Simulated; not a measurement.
# What PBE and CCSD(T) cost for CH4BMgN

CH4BMgN has 8 atoms, and is taken here as neutral and with spin multiplicity 1. A run at the CCSD(T)/def2-TZVPP level (181 basis functions) took 38 s, on 2 threads of an Intel Xeon Platinum 8375C (Ice Lake). Every run below took under a minute.

Neighbour distances include: Mg–C 2.06 Å, C–N 1.15 Å, B–N 1.52 Å, Mg–H 1.68 Å. Single points, run with an electronic-structure code. Settings: def2-TZVPP (181 functions). Hardware for each run: 2 threads of an Intel Xeon Platinum 8375C (Ice Lake).
- PBE-D4: 1.6 s; energy −319.92286 hartree
- r²SCAN-D4: 2.5 s; energy −320.10740 hartree
- B3LYP-D4: 2.1 s; energy −320.25005 hartree
- PBE0-D4: 2.0 s; energy −319.94888 hartree, HOMO–LUMO gap 5.68 eV
- ωB97M-V: 6.0 s; energy −320.14064 hartree
- CCSD(T) (4 frozen orbitals): 38 s; energy −319.68679 hartree, correlation energy −0.73068 hartree

At the same numerical settings on the same kind of machine, r²SCAN-D4 took about 1.6 times as long as PBE-D4, ωB97M-V about 3.8 times and CCSD(T) about 24 times.

The CCSD(T) run was launched with `dft run in.yaml --threads 2 --pin off --events-out ev --progress --plain --max-ram 4352MiB`.

Each time is the wall time of a single run on a shared host, where other jobs can slow it. The times of the program are those of a development build of December 2026. Unless noted, its times include a search for a lower state from other starts. The results hold for the settings shown, and need not be converged.
